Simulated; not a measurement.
Timings for CH2F3In: HF and r²SCAN

CH2F3In has 7 atoms, and is taken here as neutral and with spin multiplicity 1. A run at the r²SCAN-D4/def2-SVP level (92 basis functions) took 1.1 s, on 1 thread of an AMD EPYC 9R45 (Zen 5). Every run below took under ten seconds.

Neighbour distances: C–F 1.43 Å. No bond of normal length joins CF3, In, H and H, which come within 0.80 Å. Single points, computed with an electronic-structure code. Hardware for each run: 1 thread of an AMD EPYC 9R45 (Zen 5).

Method     Basis                    Energy (hartree)  HOMO–LUMO gap (eV)  Wall time  Notes
r²SCAN-D4  def2-SVP (92 functions)  −528.55713        2.07                1.1 s      no search from other starts; core potential
HF         STO-3G (49 functions)    −6015.44637       –                   0.36 s

No cost ratio is given, since the runs differ in settings.

The r²SCAN-D4/def2-SVP run was launched with:
    dft run input.yaml --threads 1 --pin off --max-ram 2610MiB --events-out events.jsonl --progress --plain --runs-dir runs

Each time is the wall time of a single run on a shared host, where other jobs can slow it. The times of the program are those of a development build of December 2026. Unless noted, its times include a search for a lower state from other starts. Results belong to these settings; their convergence is not shown here.
